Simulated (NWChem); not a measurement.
# How long does PBE0 take for C3H4B?

C3H4B (SMILES BC1=[C]C1) has 8 atoms, and is taken here as neutral and with spin multiplicity 2. A run at the PBE0/def2-SVP level (76 basis functions) needed 58 s in NWChem, on 1 thread of an Intel Xeon Platinum 8488C (Sapphire Rapids). Every run below took under a minute.

Neighbour distances: C–C 1.31 to 1.61 Å, B–C 1.49 Å, C–H 1.08 Å, B–H 1.17 Å. Single points, run with NWChem 7.3.0. Settings: unrestricted. Each run used 1 thread of an Intel Xeon Platinum 8488C (Sapphire Rapids).

| Method | Basis | Energy (hartree) | Correlation energy (hartree) | Dipole (D) | Wall time | Notes |
| --- | --- | --- | --- | --- | --- | --- |
| SVWN5 | 6-31G** (76 functions) | −139.99264 | – | 1.36 | 20 s | also forces |
| HF | def2-SVP (76 functions) | −140.33634 | – | – | 27 s | also forces |
| B3LYP | 3-21G (44 functions) | −140.59572 | – | 1.25 | 26 s | also forces |
| PBE0 | def2-SVP (76 functions) | −141.09816 | – | 1.28 | 58 s | also forces |
| CCSD(T) | STO-3G (24 functions) | −138.96093 | −0.24648 | – | 4.8 s | 4 frozen orbitals |

No ratio to SVWN5/6-31G** is drawn for B3LYP/3-21G, PBE0/def2-SVP or CCSD(T)/STO-3G, since the runs differ in settings. ⟨S²⟩ of the unrestricted determinant reaches 1.14, against 0.75 for a pure spin state.

The PBE0/def2-SVP run was launched with `nwchem test.nw > test.out`.

Each time is the wall time of a single run on a host shared with other jobs, which makes it rough. The results hold for the settings shown, and need not be converged.
